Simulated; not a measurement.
# How long does r²SCAN take for BrF5?

The system is a crystal of composition BrF5. A relaxation of cell and atoms at the r²SCAN+rVV10 level (6 atoms, 4×8×8 k mesh) needed 5.7 min, on 2 threads of an AMD EPYC 7R43 (Zen 3). Every run below took under ten minutes.

Starting cell: 6 atoms, space group Cmmm, edges of 5.389, 4.632 and 4.632 Å, angles of 40.7°, 90° and 90°, 12.58 Å³ per atom. Relaxation of cell and atoms, run with an electronic-structure code. Further output: fields on a grid. Settings: plane waves to 500 eV with PAW; a 4×8×8 k mesh; no spin polarisation. r²SCAN+rVV10 took 5.7 min on 2 threads of an AMD EPYC 7R43 (Zen 3). Result: relaxed volume 12.79 Å³/atom, no gap.

Starting cell: 6 atoms, space group Amm2, edges of 4.488, 7.278 and 7.278 Å, angles of 21.9°, 90° and 90°, 14.75 Å³ per atom. Relaxation of cell and atoms, computed with an electronic-structure code. Settings: plane waves to 420 eV with PAW; a 6×8×8 k mesh; no spin polarisation. PBEsol took 6.0 min on 2 threads of an AMD EPYC 7R43 (Zen 3). Result: relaxed volume 12.58 Å³/atom, no gap.

The r²SCAN+rVV10 run was launched with `dft run input.yaml --threads 2 --pin off --max-ram 2211MiB --backend cpu --events-out ev --progress --plain --runs-dir out`.

Each time is the wall time of a single run on a host shared with other jobs, which makes it rough. The times of the program are those of a development build of December 2026. Results belong to these settings; their convergence is not shown here.
